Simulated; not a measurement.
# Nb2N2 at 5 levels of theory: results, times and hardware

Nb2N2 has 4 atoms, and is taken here as neutral and with spin multiplicity 1. A run at the PBE-QIDH/def2-TZVP level (142 basis functions) took 29 s, on 4 threads of an Arm Neoverse V1, building on an earlier run. Every run below took under a minute.

Neighbour distances: Nb–N 1.76 Å, N–N 1.26 Å. Single points, computed with an electronic-structure code. Settings: def2-TZVP (142 functions); no search from other starts; core potential; started from an earlier run. Each one ran with 4 threads of an Arm Neoverse V1.
- PBE-D4 (also forces): 16 s; energy −223.22773 hartree, HOMO–LUMO gap 0.02 eV, dipole 0.02 D
- r²SCAN-D4: 24 s; energy −223.25661 hartree, HOMO–LUMO gap 0.02 eV
- PBE0-D4: 13 s; energy −223.09284 hartree, HOMO–LUMO gap 0.75 eV
- r²SCAN0-D4: 17 s; energy −223.10151 hartree, HOMO–LUMO gap 0.75 eV
- PBE-QIDH (2 frozen orbitals): 29 s; energy −222.87251 hartree

No ratio to PBE-D4 is drawn for the higher levels, since the runs differ in settings.

The PBE-QIDH run was launched with `dft run in.yaml --threads 4 --pin off --events-out ev --progress --plain --max-ram 3916MiB`.

Times are wall-clock times, each measured once on a host shared with other jobs, which makes it rough. The program was a development build of December 2026, and later builds may differ in speed. Results belong to these settings; their convergence is not shown here.
